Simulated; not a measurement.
# The cost of calculations on C9H20

C9H20 (SMILES CC(C)C(C)C(C)(C)C) has 29 atoms, and is taken here as neutral and with spin multiplicity 3, which need not be its ground state. A run at the B2PLYP/cc-pVDZ level (226 basis functions) needed 77 s, on 5 threads of an AMD EPYC 7R13 (Zen 3).

Neighbour distances: C–C 1.53 to 1.56 Å, C–H 1.09 to 1.10 Å. Single point with forces, computed with an electronic-structure code. Settings: def2-TZVP (399 functions); unrestricted. B3LYP-D4 took 3.6 min on 4 threads of an Arm Neoverse V1. Result: energy −354.90164 hartree, dipole 0.82 D.

Another geometry was used too. Neighbour distances: C–C 1.38 to 1.75 Å, C–H 0.92 to 1.27 Å. The geometry need not be a minimum. Single point with forces, run with an electronic-structure code. Settings: cc-pVDZ (226 functions); unrestricted; density fitting. B2PLYP (9 frozen orbitals) took 77 s on 5 threads of an AMD EPYC 7R13 (Zen 3). Result: energy −354.06028 hartree.

The B2PLYP/cc-pVDZ run was launched with `dft run in.yaml --threads 5 --pin off --events-out ev --progress --plain --max-ram 66560MiB --backend cpu`.

Times are wall-clock times, each measured once on a shared host, where other jobs can slow it. The program was a development build of December 2026, and later builds may differ in speed. Unless noted, its times include a search for a lower state from other starts. The results hold for the settings shown, and need not be converged.
